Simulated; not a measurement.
Timings for C7H6BP: HF and r²SCAN

C7H6BP (SMILES Bc1cccpc1C#C) has 15 atoms, and is taken here as neutral and with spin multiplicity 1. A run at the r²SCAN-D4/def2-SVP level (160 basis functions) finished in 5.7 s, on 2 threads of an Arm Neoverse V2. Every run below took under ten seconds.

Neighbour distances include: C–P 1.73 to 1.76 Å, C–C 1.20 to 1.41 Å, B–C 1.55 Å, C–H 1.05 to 1.08 Å. Single points, computed with an electronic-structure code. Each one ran with 2 threads of an Arm Neoverse V2.

Method     Basis                     Energy (hartree)  HOMO–LUMO gap (eV)  Wall time  Notes
r²SCAN-D4  def2-SVP (160 functions)  −635.92561        3.09                5.7 s      no search from other starts
HF         STO-3G (55 functions)     −626.48415        –                   0.42 s

No cost ratio is given, since the runs differ in settings.

The r²SCAN-D4/def2-SVP run was launched with:
    dft run input.yaml --threads 2 --pin off --max-ram 5220MiB --events-out events.jsonl --progress --plain --runs-dir runs

Times are wall-clock times, each measured once on a host shared with other jobs, which makes it rough. The program was a development build of December 2026, and later builds may differ in speed. Unless noted, its times include a search for a lower state from other starts. The results hold for the settings shown, and need not be converged.
